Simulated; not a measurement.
# What PBEsol and r²SCAN cost for CaBiO3

The system is a crystal of composition CaBiO3. A relaxation of cell and atoms at the r²SCAN+rVV10 level (10 atoms, 6×6×6 k mesh) needed 91 s, on 4 threads of an Intel Xeon at 2.5 GHz (Skylake/Cascade Lake).

Starting cell: 10 atoms, space group I4/mcm, edges of 5.957 Å, angles of 120.6°, 120.6° and 88.9°, 14.81 Å³ per atom. Relaxation of cell and atoms, run with an electronic-structure code. Further output: fields on a grid. Settings: plane waves to 500 eV with PAW; a 6×6×6 k mesh; no spin polarisation. r²SCAN+rVV10 took 91 s on 4 threads of an Intel Xeon at 2.5 GHz (Skylake/Cascade Lake). Result: relaxed volume 14.74 Å³/atom, no gap.

Starting cell: 10 atoms, space group I4/mcm, edges of 6.054 Å, angles of 120.2°, 120.2° and 89.7°, 15.66 Å³ per atom. Relaxation of cell and atoms, computed with an electronic-structure code. Settings: plane waves to 420 eV with PAW; a 6×6×6 k mesh; no spin polarisation. PBEsol took 64 s on 4 threads of an Intel Xeon at 2.5 GHz (Skylake/Cascade Lake). Result: relaxed volume 14.81 Å³/atom, no gap.

The r²SCAN+rVV10 run was launched with `dft run input.yaml --threads 4 --pin off --max-ram 4608MiB --backend cpu --events-out ev --progress --plain --runs-dir out`.

Times are wall-clock times, each measured once on a shared host, where other jobs can slow it. The times of the program are those of a development build of December 2026. The results hold for the settings shown, and need not be converged.
